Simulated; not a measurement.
What BLYP and CCSD(T) cost for CH7NSi

CH7NSi (SMILES NC[SiH3]) has 10 atoms, and is taken here as neutral and with spin multiplicity 1. A run at the CCSD(T)/def2-TZVPP level (202 basis functions) needed 38 s, on 2 threads of an Arm Neoverse V2.

Neighbour distances include: Si–C 1.88 Å, C–N 1.46 Å, Si–H 1.49 Å, N–H 1.01 Å. Single points, run with an electronic-structure code. Each run used 2 threads of an Arm Neoverse V2.

Method        Basis                       Energy (hartree)  Correlation energy (hartree)  HOMO–LUMO gap (eV)  Dipole (D)  Wall time  Notes
BLYP-D4       def2-TZVPP (202 functions)  −386.55164        –                             5.24                –           1.6 s
revPBE-D4     def2-TZVPP (202 functions)  −386.52032        –                             5.33                –           1.6 s
B97M-V        def2-TZVPP (202 functions)  −386.50792        –                             5.93                –           7.5 s
r²SCAN-D4     def2-TZVPP (202 functions)  −386.50663        –                             6.16                1.64        3.9 s      also forces
CAM-B3LYP-D4  def2-TZVPP (202 functions)  −386.55501        –                             9.86                –           2.1 s
HSE06-D4      def2-TZVPP (202 functions)  −386.34476        –                             6.80                –           2.3 s
PBE0-D4       def2-TZVPP (202 functions)  −386.35771        –                             7.58                –           1.9 s
B2PLYP        def2-TZVPP (202 functions)  −386.38468        –                             –                   –           3.7 s      7 frozen orbitals
MP2           def2-QZVPP (394 functions)  −385.93578        −0.56217                      –                   –           14 s       7 frozen orbitals
RPA@PBE       def2-TZVPP (202 functions)  −386.24457        −0.92141                      –                   –           3.5 s      7 frozen orbitals
CCSD(T)       def2-TZVPP (202 functions)  −385.94863        −0.58911                      –                   –           38 s       7 frozen orbitals

With matching settings and hardware, B2PLYP/def2-TZVPP took about 2.2 times as long as BLYP-D4/def2-TZVPP, RPA@PBE/def2-TZVPP about 2.1 times and CCSD(T)/def2-TZVPP about 23 times. No ratio to BLYP-D4/def2-TZVPP is drawn for r²SCAN-D4/def2-TZVPP or MP2/def2-QZVPP, since the runs differ in settings.

The CCSD(T)/def2-TZVPP run was launched with:
    dft run in.yaml --threads 2 --pin off --events-out ev --progress --plain --max-ram 4352MiB

Times are wall-clock times, each measured once on a shared host, where other jobs can slow it. The times of the program are those of a development build of December 2026. Unless noted, its times include a search for a lower state from other starts. The results hold for the settings shown, and need not be converged.
